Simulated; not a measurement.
# How long does PBE0 take for GaB2H6O2?

GaB2H6O2 (SMILES B[O+]1B[OH+][GaH2-]1) has 11 atoms, and is taken here with a charge of +1 and with spin multiplicity 3, which need not be its ground state. A run at the PBE0/def2-SVPD level (172 basis functions) needed 11 s, on 2 threads of an Arm Neoverse V2. Every run below took under a minute.

Neighbour distances include: Ga–O 2.18 to 2.22 Å, B–O 1.37 to 1.40 Å, Ga–H 1.54 Å, O–H 0.97 Å. Single point, run with an electronic-structure code. Settings: def2-SVPD (172 functions); unrestricted. PBE0 took 11 s on 2 threads of an Arm Neoverse V2. Result: energy −2127.39275 hartree.

Another geometry was used too. Neighbour distances include: Ga–O 2.15 to 2.23 Å, B–O 1.36 to 1.38 Å, Ga–H 1.54 Å, O–H 0.97 Å. Single point, computed with an electronic-structure code. Settings: def2-SVP (118 functions); unrestricted; no search from other starts. r²SCAN-D4 took 5.7 s on 2 threads of an Arm Neoverse V2. Result: energy −2127.75365 hartree.

The PBE0/def2-SVPD run was launched with `dft run input.yaml --threads 2 --pin off --max-ram 4350MiB --events-out events.jsonl --progress --plain --runs-dir runs`.

Each time is the wall time of a single run on a shared host, where other jobs can slow it. The program was a development build of December 2026, and later builds may differ in speed. Unless noted, its times include a search for a lower state from other starts. The results hold for the settings shown, and need not be converged.
